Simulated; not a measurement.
# How long does r²SCAN take for C3H3GaLi?

C3H3GaLi has 8 atoms, and is taken here with a charge of −1 and with spin multiplicity 1. A run at the r²SCAN-D4/def2-SVPD level (134 basis functions) took 3.3 s, on 2 threads of an Arm Neoverse V1.

Neighbour distances include: Ga–C 2.08 Å, Li–Ga 2.60 Å, C–C 1.30 to 1.32 Å, Li–C 1.94 to 2.34 Å. No bond of normal length joins C3H2GaLi and H, which come within 2.11 Å. Single points, run with an electronic-structure code. Hardware for each run: 2 threads of an Arm Neoverse V1.
- r²SCAN-D4 (def2-SVPD, 134 functions; no search from other starts): 3.3 s; energy −2048.00296 hartree
- HF (STO-3G, 41 functions): 1.1 s; energy −2021.84948 hartree

No ratio is drawn from the two times, since the runs differ in settings.

The r²SCAN-D4/def2-SVPD run was launched with `dft run input.yaml --threads 2 --pin off --max-ram 4350MiB --events-out events.jsonl --progress --plain --runs-dir runs`.

Times are wall-clock times, each measured once on a shared host, where other jobs can slow it. The times of the program are those of a development build of December 2026. Unless noted, its times include a search for a lower state from other starts. The results hold for the settings shown, and need not be converged.
